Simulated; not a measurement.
What PBE0 and CCSD(T) cost for Si2PH2F

Si2PH2F has 6 atoms, and is taken here with a charge of +1 and with spin multiplicity 2. A run at the CCSD(T)/def2-SVP level (78 basis functions) took 21 s, on 1 thread of an Intel Xeon at 2.7 GHz. Every run below took under five minutes.

Neighbour distances: Si–P 2.24 to 2.32 Å, Si–F 1.79 to 1.94 Å, Si–H 1.48 Å. Single points, run with an electronic-structure code. Settings: unrestricted. Each run used 1 thread of an Intel Xeon at 2.7 GHz.

Method   Basis                       Energy (hartree)  Correlation energy (hartree)  Wall time  Notes
PBE0     def2-TZVPD (187 functions)  −1020.69693       –                             44 s       also forces
MP2      def2-TZVPP (185 functions)  −1019.58571       −0.55781                      61 s       16 frozen orbitals
CCSD(T)  def2-SVP (78 functions)     −1019.06929       −0.49552                      21 s       16 frozen orbitals

No ratio to PBE0/def2-TZVPD is drawn for MP2/def2-TZVPP or CCSD(T)/def2-SVP, since the runs differ in settings. ⟨S²⟩ of the unrestricted determinant reaches 0.96, against 0.75 for a pure spin state. The T1 diagnostic reaches 0.050, so coupled cluster is less dependable here than usual.

The CCSD(T)/def2-SVP run was launched with:
    dft run input.yaml --threads 1 --pin off --max-ram 2610MiB --events-out events.jsonl --progress --plain --runs-dir runs

Each time is the wall time of a single run on a shared host, where other jobs can slow it. The program was a development build of December 2026, and later builds may differ in speed. Unless noted, its times include a search for a lower state from other starts. The results hold for the settings shown, and need not be converged.
